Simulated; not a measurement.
What r²SCAN and PBE0 cost for CH4Se2

CH4Se2 (SMILES C[Se][SeH]) has 7 atoms, and is taken here as neutral and with spin multiplicity 3, which need not be its ground state. A run at the PBE0/def2-TZVPD level (187 basis functions) took 30 s, on 2 threads of an Arm Neoverse V1. Every run below took under a minute.

Neighbour distances: Se–Se 2.32 Å, C–Se 1.95 Å, Se–H 1.48 Å, C–H 1.10 Å. Single point, run with an electronic-structure code. Settings: def2-TZVPD (187 functions); unrestricted. PBE0 took 30 s on 2 threads of an Arm Neoverse V1. Result: energy −4842.91130 hartree.

Another geometry was used too. Neighbour distances: Se–Se 2.29 Å, C–Se 1.97 Å, Se–H 1.46 Å, C–H 1.09 Å. Single point, computed with an electronic-structure code. Settings: def2-SVP (98 functions); unrestricted; no search from other starts. r²SCAN-D4 took 3.9 s on 2 threads of an Arm Neoverse V1. Result: energy −4842.84561 hartree.

The PBE0/def2-TZVPD run was launched with:
    dft run input.yaml --threads 2 --pin off --max-ram 4350MiB --events-out events.jsonl --progress --plain --runs-dir runs

Times are wall-clock times, each measured once on a shared host, where other jobs can slow it. The program was a development build of December 2026, and later builds may differ in speed. Unless noted, its times include a search for a lower state from other starts. The results hold for the settings shown, and need not be converged.
